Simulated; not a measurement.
The cost of calculations on MgBr

MgBr has 2 atoms, and is taken here with a charge of −1 and with spin multiplicity 1. A run at the CCSDT(Q)/aug-cc-pVDZ level (63 basis functions) finished in 12 s, on 1 thread of an Arm Neoverse V1. Every run below took under a minute.

Neighbour distances: Mg–Br 2.47 Å. Single points, run with an electronic-structure code. Each run used 1 thread of an Arm Neoverse V1.

Method    Basis                       Energy (hartree)  Correlation energy (hartree)  Wall time  Notes
PBE       aug-cc-pVDZ (63 functions)  −2773.80276       –                             2.4 s      unrestricted
B97M-V    aug-cc-pVDZ (63 functions)  −2773.80574       –                             11 s       unrestricted
r²SCAN    aug-cc-pVDZ (63 functions)  −2774.27006       –                             8.5 s      unrestricted; also forces
HF        aug-cc-pVDZ (63 functions)  −2772.09822       –                             3.0 s      unrestricted
B3LYP     aug-cc-pVDZ (63 functions)  −2774.36708       –                             3.4 s      unrestricted
PBE0      aug-cc-pVDZ (63 functions)  −2773.91229       –                             4.3 s      unrestricted; also forces
r²SCAN0   aug-cc-pVDZ (63 functions)  −2774.26662       –                             9.5 s      unrestricted
B2PLYP    aug-cc-pVDZ (63 functions)  −2773.77045       –                             7.5 s      19 frozen orbitals; unrestricted
MP2       cc-pVDZ (45 functions)      −2772.24787       −0.16058                      1.3 s      10 frozen orbitals; unrestricted
RPA@PBE   aug-cc-pVDZ (63 functions)  −2772.35807       −0.27492                      3.7 s      19 frozen orbitals; unrestricted
CCSD(T)   aug-cc-pVDZ (63 functions)  −2772.28144       −0.18372                      2.8 s      19 frozen orbitals; also forces
CCSDT(Q)  aug-cc-pVDZ (63 functions)  −2772.28230       −0.18458                      12 s       19 frozen orbitals

No ratio to PBE/aug-cc-pVDZ is drawn for the higher levels, because of different settings or searches for a lower state. The highest filled level lies above zero in at least one run, where the extra charge is then held only by the finite basis. ⟨S²⟩ of the unrestricted determinant reaches 0.20, against 0.00 for a pure spin state. CCSDT(Q)/aug-cc-pVDZ lies 0.86 millihartree below CCSD(T)/aug-cc-pVDZ.

The CCSDT(Q)/aug-cc-pVDZ run was launched with:
    dft run in.yaml --threads 1 --pin off --events-out ev --progress --plain --max-ram 2393MiB

Each time is the wall time of a single run on a shared host, where other jobs can slow it. The program was a development build of December 2026, and later builds may differ in speed. Unless noted, its times include a search for a lower state from other starts. Results belong to these settings; their convergence is not shown here.
